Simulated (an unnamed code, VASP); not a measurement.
# The cost of calculations on Cd4S4

The system is an interface cell of composition Cd4S4. A run at the HSE06 level (8 atoms, 3×4×2 k mesh) took 42 s in the unnamed code, on one NVIDIA H100 GPU and 2 threads of an AMD EPYC 7R13 (Zen 3).

Cell: 8 atoms, edges of 6.711, 4.124 and 7.142 Å, angles of 90°. Single points with forces, populations and analysis of states, computed with the unnamed code. Settings: a 3×4×2 k mesh; no spin polarisation. Hardware for each run: one NVIDIA H100 GPU and 2 threads of an AMD EPYC 7R13 (Zen 3).

| Method | Basis | Gap (eV) | Largest force (eV/Å) | Wall time | Notes |
| --- | --- | --- | --- | --- | --- |
| r²SCAN | PAW, 500 eV | 1.69 | 0.007 | 17 s | also fields on a grid |
| HSE06 | PAW, 420 eV | 2.27 | 0.006 | 42 s |  |

No ratio is drawn from the two times, since the runs differ in settings.

The cell is the same as above. Single points with forces and stress, computed with VASP 6.6.1. Settings: no spin polarisation.

| Method | Basis | k mesh | Gap (eV) | Largest force (eV/Å) | Hardware |
| --- | --- | --- | --- | --- | --- |
| PBEsol | PAW (Cd, S), 400 eV | 4×6×4 | 1.09 | 0.001 | 1 MPI rank, Intel Xeon (Emerald Rapids) |
| r²SCAN | PAW (Cd, S), 440 eV | 3×4×2 | 1.69 | 0.007 | 1 MPI rank, Intel Xeon |
| HSE06 | PAW (Cd, S), 400 eV | 3×4×2 | 2.27 | 0.006 | 1 MPI rank, Intel Xeon (Emerald Rapids) |

The HSE06 (unnamed code) run was launched with `dft run in.yaml --threads 2 --pin off --max-ram 30400MiB --runs-dir r --events-out ev --progress --plain --backend cuda --devices 0, --max-vram 18GiB`.

Each time is the wall time of a single run on a shared host, where other jobs can slow it. Other jobs may have used the GPU too. The unnamed code was a development build of December 2026, and later builds may differ in speed. Gaps lie between the cell's highest filled and lowest empty level on the k mesh. Results belong to these settings; their convergence is not shown here.
